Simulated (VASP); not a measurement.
# What LDA and r²SCAN cost for Ca5Mg

The system is a crystal of composition Ca5Mg. A run at the r²SCAN level (6 atoms, 6×6×6 k mesh) took 18 min in VASP, with 1 MPI rank on an AMD EPYC (Zen 5).

Cell: 6 atoms, space group P-62m, edges of 6.607, 6.607 and 6.210 Å, angles of 90°, 90° and 120°, 39.12 Å³ per atom. Single points with forces and stress, run with VASP 6.6.1. Settings: no spin polarisation.
- LDA (plane waves to 520 eV with PAW (Ca_sv, Mg); 4×4×4 mesh): 3.1 min with 1 MPI rank on an Intel Xeon Platinum 8259CL (Cascade Lake); no gap, pressure −2.1 GPa, largest force 0.008 eV/Å
- PBEsol (plane waves to 520 eV with PAW (Ca_sv, Mg); 4×4×4 mesh): 1.8 min with 1 MPI rank on an Intel Xeon Platinum 8488C (Sapphire Rapids); no gap, pressure −1.0 GPa, largest force 0.002 eV/Å
- r²SCAN (plane waves to 660 eV with PAW (Ca_sv, Mg); 6×6×6 mesh): 18 min with 1 MPI rank on an AMD EPYC (Zen 5); no gap, pressure 0.0 GPa, largest force 0.024 eV/Å

No ratio to LDA is drawn for r²SCAN, since the runs differ in hardware and settings. The time of r²SCAN includes a first step with PBE, which took 4.0 min.

Each step of the r²SCAN run was launched with `mpirun -np 1 vasp_std > vasp.out`.

Times are wall-clock times, each measured once on a shared host, where other jobs can slow it. Results belong to these settings; their convergence is not shown here.
